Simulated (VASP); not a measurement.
# How long does r²SCAN take for Sn11Si?

The system is a supercell of composition Sn11Si. A run at the r²SCAN level (12 atoms, 2×2×2 k mesh) needed 9.6 min in VASP, with 1 MPI rank on an AMD EPYC (Zen 5). Every run below took under ten minutes.

Cell: 12 atoms, edges of 9.845, 6.563 and 6.563 Å, angles of 109.5°, 27.20 Å³ per atom. Single points with forces and stress, run with VASP 6.6.1. Settings: a 2×2×2 k mesh; no spin polarisation. Each run used 1 MPI rank on an AMD EPYC (Zen 5).
- PBEsol (plane waves to 400 eV with PAW (Si, Sn_d)): 1.7 min; no gap, pressure −3.9 GPa, largest force 0.283 eV/Å
- r²SCAN (plane waves to 440 eV with PAW (Si, Sn_d)): 9.6 min; no gap, pressure −2.6 GPa, largest force 0.296 eV/Å

No cost ratio is given, since the runs differ in settings. The time of r²SCAN includes a first step with PBE, which took 2.0 min.

Each step of the r²SCAN run was launched with `mpirun -np 1 vasp_std > vasp.out`.

Times are wall-clock times, each measured once on a host shared with other jobs, which makes it rough. The 2×2×2 mesh is coarse, and a denser one would cost more. The results hold for the settings shown, and need not be converged.
